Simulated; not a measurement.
# The cost of calculations on C18H12F3S

C18H12F3S (SMILES Fc1ccc([S+](c2ccc(F)cc2)c2ccc(F)cc2)cc1) has 34 atoms, and is taken here with a charge of +1 and with spin multiplicity 3, which need not be its ground state. A run at the PBE0-D4/def2-SVP level (372 basis functions) finished in 54 s, on 8 threads of an Arm Neoverse V1.

Neighbour distances: C–S 1.79 Å, C–F 1.33 Å, C–C 1.40 to 1.41 Å, C–H 1.10 Å. Single points, run with an electronic-structure code. Settings: def2-SVP (372 functions); unrestricted; no search from other starts. Each one ran with 8 threads of an Arm Neoverse V1.

| Method | Energy (hartree) | Wall time | Notes |
| --- | --- | --- | --- |
| PBE-D4 | −1388.33788 | 25 s | started from an earlier run |
| PBE0-D4 | −1388.40386 | 54 s |  |

No cost ratio is given, since the runs differ in settings.

The PBE0-D4 run was launched with `dft run in.yaml --threads 8 --pin off --events-out ev --progress --plain --max-ram 19148MiB`.

Each time is the wall time of a single run on a shared host, where other jobs can slow it. The times of the program are those of a development build of December 2026. The results hold for the settings shown, and need not be converged.
